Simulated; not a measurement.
# What HF and r²SCAN cost for C3H4CaLi

C3H4CaLi has 9 atoms, and is taken here as neutral and with spin multiplicity 2. A run at the r²SCAN-D4/def2-SVP level (95 basis functions) took 4.2 s, on 2 threads of an Arm Neoverse V1. Every run below took under ten seconds.

Neighbour distances include: Ca–C 2.58 to 3.08 Å, Li–Ca 2.71 Å, C–C 1.27 to 1.35 Å, Li–C 2.16 to 2.31 Å. Single points, run with an electronic-structure code. Settings: unrestricted. Hardware for each run: 2 threads of an Arm Neoverse V1.

| Method | Basis | Energy (hartree) | Wall time | Notes |
| --- | --- | --- | --- | --- |
| r²SCAN-D4 | def2-SVP (95 functions) | −801.43752 | 4.2 s | no search from other starts |
| HF | STO-3G (37 functions) | −791.67530 | 0.40 s |  |

No cost ratio is given, since the runs differ in settings.

The r²SCAN-D4/def2-SVP run was launched with `dft run input.yaml --threads 2 --pin off --max-ram 4350MiB --events-out events.jsonl --progress --plain --runs-dir runs`.

Each time is the wall time of a single run on a host shared with other jobs, which makes it rough. The times of the program are those of a development build of December 2026. Unless noted, its times include a search for a lower state from other starts. The results hold for the settings shown, and need not be converged.
